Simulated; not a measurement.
# AsSe at 10 levels of theory: results, times and hardware

AsSe has 2 atoms, and is taken here as neutral and with spin multiplicity 4, which need not be its ground state. A run at the CCSD(T)/def2-QZVPP level (178 basis functions) took 1.7 min, on 1 thread of an Arm Neoverse V2. Every run below took under five minutes.

Neighbour distances: As–Se 2.39 Å. Single points, computed with an electronic-structure code. Settings: def2-QZVPP (178 functions). Hardware for each run: 1 thread of an Arm Neoverse V2.

| Method | Energy (hartree) | Correlation energy (hartree) | Wall time | Notes |
| --- | --- | --- | --- | --- |
| BLYP | −4637.57009 | – | 16 s | unrestricted |
| PBE | −4636.78117 | – | 15 s | unrestricted |
| B97M-V | −4636.60952 | – | 49 s | unrestricted |
| r²SCAN | −4637.45051 | – | 35 s | unrestricted |
| HF | −4634.13288 | – | 32 s | unrestricted |
| B3LYP | −4637.54968 | – | 15 s | unrestricted |
| PBE0 | −4636.91637 | – | 11 s | unrestricted |
| ωB97M-V | −4637.20974 | – | 42 s | unrestricted |
| B2PLYP | −4636.64677 | – | 19 s | 28 frozen orbitals; unrestricted |
| CCSD(T) | −4634.40050 | −0.27820 | 1.7 min | 28 frozen orbitals; restricted open-shell |

No ratio to PBE is drawn for the higher levels, because of different settings or searches for a lower state.

The CCSD(T) run was launched with `dft run in.yaml --threads 1 --pin off --events-out ev --progress --plain --max-ram 2393MiB`.

Times are wall-clock times, each measured once on a shared host, where other jobs can slow it. The program was a development build of December 2026, and later builds may differ in speed. Unless noted, its times include a search for a lower state from other starts. Results belong to these settings; their convergence is not shown here.
